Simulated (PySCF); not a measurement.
# What LC-ωPBE and PBE0 cost for C7H12

C7H12 (SMILES CC=C1CC1CC) has 19 atoms, and is taken here as neutral and with spin multiplicity 1. An NMR calculation at the PBE0/pcSseg-1 level (179 basis functions) took 22 s in PySCF, on 1 thread of an Arm Neoverse V1. Every run below took under a minute.

Neighbour distances: C–C 1.31 to 1.53 Å, C–H 1.08 to 1.09 Å. NMR calculations, run with PySCF 2.14.0 (with in-house routines). Settings: density fitting.
- LC-ωPBE (3-21G, 87 functions; continuum solvent, benzene; also field gradients): 18 s on 1 thread of an Intel Xeon Platinum 8488C (Sapphire Rapids); mean C shielding 169.5 ppm, mean H shielding 31.40 ppm, HOMO–LUMO gap 12.95 eV
- PBE0 (pcSseg-1, 179 functions): 22 s on 1 thread of an Arm Neoverse V1; mean C shielding 135.9 ppm, mean H shielding 29.94 ppm, HOMO–LUMO gap 7.51 eV

No ratio is drawn from the two times, since the runs differ in hardware and settings.

Times are wall-clock times, each measured once on a shared host, where other jobs can slow it. The results hold for the settings shown, and need not be converged.
